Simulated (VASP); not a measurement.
# Timings for Mo8AsS15: PBE and r²SCAN

The system is a supercell of composition Mo8AsS15 with a charge of −1 per cell. A run at the r²SCAN level (24 atoms, 4×4×2 k mesh) took 35 min in VASP, with 1 MPI rank on an Intel Xeon 6975P-C (Granite Rapids).

Cell: 24 atoms, edges of 6.338, 6.338 and 12.324 Å, angles of 90°, 90° and 120°, 17.86 Å³ per atom. Single points with forces and stress, run with VASP 6.6.1. Settings: plane waves to 520 eV with PAW (As, Mo_sv, S); a 4×4×2 k mesh; no spin polarisation.

| Method | Largest force (eV/Å) | Wall time | Hardware | Notes |
| --- | --- | --- | --- | --- |
| PBE | 0.047 | 3.4 min | 1 × NVIDIA H100 + 1 MPI rank, AMD EPYC 7R13 (Zen 3) |  |
| r²SCAN | 0.339 | 35 min | 1 MPI rank, Intel Xeon 6975P-C (Granite Rapids) | also field gradients |

No cost ratio is given, since the runs differ in hardware and settings. The time of r²SCAN includes a first step with PBE, which took 9.0 min.

Each step of the r²SCAN run was launched with `mpirun -np 1 vasp_std > vasp.out`.

Times are wall-clock times, each measured once on a shared host, where other jobs can slow it. Other jobs may have used the GPU too. The results hold for the settings shown, and need not be converged.
